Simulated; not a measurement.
In33P32: results and run times by method

The system is a supercell of composition In33P32 with a charge of +3 per cell. A run at the HSE06 level (65 atoms, 1×1×1 shifted k mesh) needed 66 s, on one NVIDIA H100 GPU and 4 threads of an AMD EPYC 7R13 (Zen 3). Every run below took under five minutes.

Cell: 65 atoms, edges of 11.756 Å, angles of 90°, 25.00 Å³ per atom. Single points with forces, populations and analysis of states, computed with an electronic-structure code. Settings: a 1×1×1 shifted k mesh; no spin polarisation; symmetry off.

Method  Basis        Gap (eV)  Largest force (eV/Å)  Wall time  Hardware
PBE     PAW, 420 eV  0.48      0.072                 16 s       1 × NVIDIA H100 + 2 threads, AMD EPYC 7R13 (Zen 3)
r²SCAN  PAW, 500 eV  0.67      0.084                 30 s       1 × NVIDIA H100 + 2 threads, AMD EPYC 7R13 (Zen 3)
HSE06   PAW, 420 eV  1.04      0.113                 66 s       1 × NVIDIA H100 + 4 threads, AMD EPYC 7R13 (Zen 3)

No ratio to PBE is drawn for r²SCAN or HSE06, since the runs differ in hardware or settings. From PBE to HSE06 the gap goes from 0.48 to 1.04 eV.

The HSE06 run was launched with:
    dft run in.yaml --threads 4 --pin off --max-ram 61750MiB --runs-dir r --events-out ev --progress --plain --backend cuda --devices 0, --max-vram 37GiB

Times are wall-clock times, each measured once on a host shared with other jobs, which makes it rough. Other jobs may have used the GPU too. The times of the program are those of a development build of December 2026. Gaps lie between the cell's highest filled and lowest empty level on the k mesh. Results belong to these settings; their convergence is not shown here.
